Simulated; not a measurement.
What PBE and CCSD(T) cost for CSi6

CSi6 has 7 atoms, and is taken here with a charge of −1 and with spin multiplicity 2. A run at the CCSD(T)/def2-SVPD level (164 basis functions) took 80 s, on 4 threads of an Arm Neoverse V1, building on an earlier run. Every run below took under five minutes.

Neighbour distances: Si–Si 2.33 to 2.66 Å, Si–C 1.83 to 2.10 Å. Single points, run with an electronic-structure code. Settings: unrestricted; no search from other starts. Each one ran with 4 threads of an Arm Neoverse V1.

Method     Basis                       Energy (hartree)  Correlation energy (hartree)  Wall time  Notes
PBE-D4     def2-TZVPD (295 functions)  −1774.23020       –                             13 s       started from an earlier run; also forces
revPBE-D4  def2-TZVPD (295 functions)  −1774.80833       –                             11 s       started from an earlier run
r²SCAN-D4  def2-TZVPD (295 functions)  −1774.93955       –                             27 s       started from an earlier run
HF         STO-3G (59 functions)       −1750.60170       –                             0.70 s
LC-ωPBE    def2-TZVPD (295 functions)  −1774.42740       –                             27 s       started from an earlier run
PBE0-D4    def2-TZVPD (295 functions)  −1774.35978       –                             32 s       started from an earlier run
PBE-QIDH   def2-TZVPD (295 functions)  −1773.80628       –                             33 s       31 frozen orbitals; started from an earlier run
MP2        def2-TZVPD (295 functions)  −1772.25050       −0.86045                      20 s       31 frozen orbitals; started from an earlier run
CCSD(T)    def2-SVPD (164 functions)   −1771.56983       −0.81191                      80 s       31 frozen orbitals; started from an earlier run

No ratio to PBE-D4/def2-TZVPD is drawn for the higher levels, since the runs differ in settings. The highest filled level lies above zero in at least one run, where the extra charge is then held only by the finite basis. ⟨S²⟩ of the unrestricted determinant reaches 1.09, against 0.75 for a pure spin state.

The CCSD(T)/def2-SVPD run was launched with:
    dft run in.yaml --threads 4 --pin off --events-out ev --progress --plain --max-ram 4787MiB

Times are wall-clock times, each measured once on a host shared with other jobs, which makes it rough. The times of the program are those of a development build of December 2026. The results hold for the settings shown, and need not be converged.
